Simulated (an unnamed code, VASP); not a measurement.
# Sr2SnSe3: PBEsol and r²SCAN

The system is a crystal of composition Sr2SnSe3. A relaxation of cell and atoms at the r²SCAN+rVV10 level (6 atoms, 8×8×8 k mesh) took 3.1 min in the unnamed code, on 2 threads of an AMD EPYC 7R13 (Zen 3).

Starting cell: 6 atoms, space group Immm, edges of 9.005 Å, angles of 154.6°, 146.5° and 42.5°, 28.75 Å³ per atom. Relaxation of cell and atoms, run with the unnamed code. Settings: plane waves to 500 eV with PAW; an 8×8×8 k mesh; no spin polarisation. r²SCAN+rVV10 took 3.1 min on 2 threads of an AMD EPYC 7R13 (Zen 3). Result: relaxed volume 29.36 Å³/atom, no gap.

The cell is the same as at the start above. Single point with forces, stress and fields on a grid, run with VASP 6.6.1. Settings: plane waves to 500 eV with PAW (Se, Sn_d, Sr_sv); a 6×6×6 k mesh; no spin polarisation; PBEsol. Result: no gap, pressure 0.2 GPa, largest force 0.006 eV/Å.

The r²SCAN+rVV10 run was launched with `dft run input.yaml --threads 2 --pin off --max-ram 20275MiB --backend cpu --events-out ev --progress --plain --runs-dir out`.

Each time is the wall time of a single run on a host shared with other jobs, which makes it rough. The times of the unnamed code are those of a development build of December 2026. Results belong to these settings; their convergence is not shown here.
